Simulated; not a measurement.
# C3H6F3N at 2 levels of theory: results, times and hardware

C3H6F3N has 13 atoms, and is taken here with a charge of −1 and with spin multiplicity 2. A run at the MP2/def2-mTZVP level (151 basis functions) needed 37 s, on 2 threads of an AMD EPYC 7R13 (Zen 3).

Neighbour distances include: C–F 1.33 to 1.34 Å, C–N 1.44 to 1.45 Å, C–C 1.51 Å, N–H 1.01 Å. Single points, run with an electronic-structure code. Settings: unrestricted.

| Method | Basis | Energy (hartree) | Correlation energy (hartree) | Wall time | Hardware | Notes |
| --- | --- | --- | --- | --- | --- | --- |
| SVWN5 | aug-cc-pVTZ (460 functions) | −468.98780 | – | 11 s | 1 × NVIDIA H100 + 2 threads, AMD EPYC 7R13 (Zen 3) |  |
| MP2 | def2-mTZVP (151 functions) | −471.20032 | −1.29058 | 37 s | 2 threads, AMD EPYC 7R13 (Zen 3) | no frozen orbitals; also forces |

No cost ratio is given, since the runs differ in hardware and settings.

The MP2/def2-mTZVP run was launched with `dft run in.yaml --threads 2 --pin off --events-out ev --progress --plain --max-ram 20480MiB --backend cpu`.

Times are wall-clock times, each measured once on a shared host, where other jobs can slow it. Other jobs may have used the GPU too. The program was a development build of December 2026, and later builds may differ in speed. Unless noted, its times include a search for a lower state from other starts. Results belong to these settings; their convergence is not shown here.
